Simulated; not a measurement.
Li8H3F5 at 2 levels of theory: results, times and hardware

The system is a periodic cell of composition Li8H3F5. A run at the HSE06 level (64 atoms, 1×1×1 shifted k mesh) needed 10 s, on one NVIDIA GB300 GPU and 8 threads of an Arm Neoverse V2. Every run below took under a minute.

Cell: 64 atoms, space group Pm, edges of 8.010 Å, angles of 90°, 8.03 Å³ per atom. Single point with forces, populations and analysis of states, computed with an electronic-structure code. Settings: plane waves to 420 eV with PAW; a 1×1×1 shifted k mesh; no spin polarisation; symmetry off. HSE06 took 10 s on one NVIDIA GB300 GPU and 8 threads of an Arm Neoverse V2. Result: gap 6.95 eV, largest force 0.016 eV/Å.

Starting cell: 64 atoms, edges of 7.994 Å, angles of 90°, 7.98 Å³ per atom. Relaxation of the atoms and part of the cell, computed with an electronic-structure code. Further output: populations. Settings: plane waves to 420 eV with PAW; a 1×1×1 shifted k mesh; no spin polarisation; symmetry off. PBEsol took 6.1 s on one NVIDIA GB300 GPU and 8 threads of an Arm Neoverse V2. Result: relaxed volume 8.03 Å³/atom, gap 5.50 eV.

The HSE06 run was launched with:
    dft run in.yaml --threads 8 --pin off --max-ram 118750MiB --runs-dir r --events-out ev --progress --plain --backend cuda --devices 0,

Times are wall-clock times, each measured once on a shared host, where other jobs can slow it. Other jobs may have used the GPU too. The program was a development build of December 2026, and later builds may differ in speed. Gaps are read on the k mesh, which can miss the band edges. The 1×1×1 mesh is coarse, and a denser one would cost more. The results hold for the settings shown, and need not be converged.
